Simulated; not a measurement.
# What PBE and CCSD(T) cost for CH5NNa

CH5NNa has 8 atoms, and is taken here with a charge of +1 and with spin multiplicity 1. A run at the CCSD(T)/def2-TZVPP level (164 basis functions) took 8.5 s, on 2 threads of an AMD EPYC 9R45 (Zen 5).

Neighbour distances: Na–N 2.34 Å, C–N 1.48 Å, N–H 1.02 Å, C–H 1.09 Å. The geometry need not be a minimum. Single points, run with an electronic-structure code. Settings: def2-TZVPP (164 functions). Hardware for each run: 2 threads of an AMD EPYC 9R45 (Zen 5).
- PBE-D4: 0.60 s; energy −257.78183 hartree
- r²SCAN-D4: 0.90 s; energy −257.93779 hartree
- B3LYP-D4: 0.85 s; energy −258.04894 hartree
- PBE0-D4: 0.75 s; energy −257.81093 hartree, HOMO–LUMO gap 7.27 eV
- ωB97M-V: 2.4 s; energy −257.95691 hartree
- CCSD(T) (3 frozen orbitals): 8.5 s; energy −257.58224 hartree, correlation energy −0.61062 hartree

On like hardware and at like settings, CCSD(T) took about 3.6 times as long as ωB97M-V.

The CCSD(T) run was launched with `dft run in.yaml --threads 2 --pin off --events-out ev --progress --plain --max-ram 4352MiB`.

Each time is the wall time of a single run on a host shared with other jobs, which makes it rough. The program was a development build of December 2026, and later builds may differ in speed. Unless noted, its times include a search for a lower state from other starts. The results hold for the settings shown, and need not be converged.
